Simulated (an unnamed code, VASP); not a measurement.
# What r²SCAN cost for ZrZnF6

The system is a crystal of composition ZrZnF6. A relaxation of cell and atoms at the r²SCAN+rVV10 level (8 atoms, 8×8×4 k mesh) needed 44 s in the unnamed code, on 4 threads of an Intel Xeon at 2.7 GHz.

Starting cell: 8 atoms, space group P4/mmm, edges of 3.338, 3.338 and 6.930 Å, angles of 90°, 9.65 Å³ per atom. Relaxation of cell and atoms, computed with the unnamed code. Further output: fields on a grid. Settings: plane waves to 500 eV with PAW; an 8×8×4 k mesh; no spin polarisation. r²SCAN+rVV10 took 44 s on 4 threads of an Intel Xeon at 2.7 GHz. Result: relaxed volume 9.57 Å³/atom, gap 2.52 eV.

Another cell: 8 atoms, space group P4/mmm, edges of 3.418, 3.418 and 6.448 Å, angles of 90°, 9.42 Å³ per atom. Single point with forces, stress and fields on a grid, computed with VASP 6.6.1. Settings: plane waves to 600 eV with PAW (F, Zn, Zr_sv); a 6×6×4 k mesh; no spin polarisation; PBEsol. Result: gap 2.43 eV, pressure −0.1 GPa, largest force 0.019 eV/Å.

The r²SCAN+rVV10 run was launched with `dft run input.yaml --threads 4 --pin off --max-ram 4608MiB --backend cpu --events-out ev --progress --plain --runs-dir out`.

Each time is the wall time of a single run on a shared host, where other jobs can slow it. The unnamed code was a development build of December 2026, and later builds may differ in speed. Gaps are read on the k mesh, which can miss the band edges. Results belong to these settings; their convergence is not shown here.
